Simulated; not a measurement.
# CH3ClMoO3: results and run times by method

CH3ClMoO3 (SMILES C[O][Mo](=[O])(=[O])[Cl]) has 9 atoms, and is taken here as neutral and with spin multiplicity 1. A run at the CCSD(T)/def2-TZVPP level (264 basis functions) took 5.8 min, on 4 threads of an Intel Xeon Platinum 8259CL (Cascade Lake).

Neighbour distances: Mo–Cl 2.26 Å, Mo–O 1.67 to 1.84 Å, C–O 1.41 Å, C–H 1.09 Å. Single points, computed with an electronic-structure code. Settings: core potential. Hardware for each run: 4 threads of an Intel Xeon Platinum 8259CL (Cascade Lake).

| Method | Basis | Energy (hartree) | Correlation energy (hartree) | HOMO–LUMO gap (eV) | Dipole (D) | Wall time | Notes |
| --- | --- | --- | --- | --- | --- | --- | --- |
| BLYP-D4 | def2-TZVPP (264 functions) | −794.29106 | – | 4.31 | – | 3.9 s |  |
| revPBE-D4 | def2-TZVPP (264 functions) | −794.25218 | – | 4.34 | – | 3.4 s |  |
| B97M-V | def2-TZVPP (264 functions) | −794.13846 | – | 4.83 | – | 11 s |  |
| r²SCAN-D4 | def2-TZVPP (264 functions) | −794.20933 | – | 4.72 | 3.71 | 6.5 s | also forces |
| HSE06-D4 | def2-TZVPP (264 functions) | −793.83995 | – | 5.82 | – | 5.5 s |  |
| PBE0-D4 | def2-TZVPP (264 functions) | −793.86008 | – | 6.60 | – | 4.9 s |  |
| r²SCANh-D4 | def2-TZVPP (264 functions) | −794.15497 | – | 5.58 | – | 7.0 s |  |
| PBE-QIDH | def2-TZVPP (264 functions) | −793.67650 | – | – | – | 14 s | 9 frozen orbitals |
| MP2 | def2-QZVPP (469 functions) | −793.32209 | −1.83658 | – | – | 25 s | 9 frozen orbitals |
| RPA@PBE | def2-TZVPP (264 functions) | −793.80187 | −2.44918 | – | – | 8.5 s | 9 frozen orbitals |
| CCSD(T) | def2-TZVPP (264 functions) | −793.18284 | −1.72800 | – | – | 5.8 min | 9 frozen orbitals |

With matching settings and hardware, PBE-QIDH/def2-TZVPP took about 3.5 times as long as BLYP-D4/def2-TZVPP, RPA@PBE/def2-TZVPP about 2.2 times and CCSD(T)/def2-TZVPP about 91 times. No ratio to BLYP-D4/def2-TZVPP is drawn for r²SCAN-D4/def2-TZVPP or MP2/def2-QZVPP, since the runs differ in settings.

The CCSD(T)/def2-TZVPP run was launched with `dft run in.yaml --threads 4 --pin off --events-out ev --progress --plain --max-ram 11315MiB`.

Each time is the wall time of a single run on a host shared with other jobs, which makes it rough. The program was a development build of December 2026, and later builds may differ in speed. Unless noted, its times include a search for a lower state from other starts. The results hold for the settings shown, and need not be converged.
